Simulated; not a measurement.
# RuSe at 3 levels of theory: results, times and hardware

The system is a crystal of composition RuSe. A run at the HSE06 level (2 atoms, 6×6×6 k mesh) took 27 s, on 2 threads of an Arm Neoverse V1.

Cell: 2 atoms, space group F-43m, edges of 3.892 Å, angles of 60°, 20.84 Å³ per atom. Single points with forces and stress, computed with an electronic-structure code. Settings: no spin polarisation. Each one ran with 2 threads of an Arm Neoverse V1.
- PBE (plane waves to 420 eV with PAW; 10×10×10 mesh): 2.0 s; no gap, pressure 0.0 GPa
- r²SCAN (plane waves to 500 eV with PAW; 10×10×10 mesh; also populations and fields on a grid): 5.9 s; no gap, pressure −2.6 GPa
- HSE06 (plane waves to 420 eV with PAW; 6×6×6 mesh; also populations and fields on a grid): 27 s; no gap, pressure −4.6 GPa

No ratio to PBE is drawn for r²SCAN or HSE06, since the runs differ in settings.

Starting cell: 2 atoms, space group F-43m, edges of 3.869 Å, angles of 60°, 20.48 Å³ per atom. Relaxation of cell and atoms, computed with an electronic-structure code. Settings: plane waves to 500 eV with PAW; a 14×14×14 k mesh; no spin polarisation. r²SCAN took 54 s on 1 thread of an Arm Neoverse V1. Result: relaxed volume 20.40 Å³/atom, no gap.

The HSE06 run was launched with `dft run input.yaml --threads 2 --pin off --max-ram 2662MiB --backend cpu --events-out ev --progress --plain --runs-dir out`.

Each time is the wall time of a single run on a host shared with other jobs, which makes it rough. The program was a development build of December 2026, and later builds may differ in speed. Results belong to these settings; their convergence is not shown here.
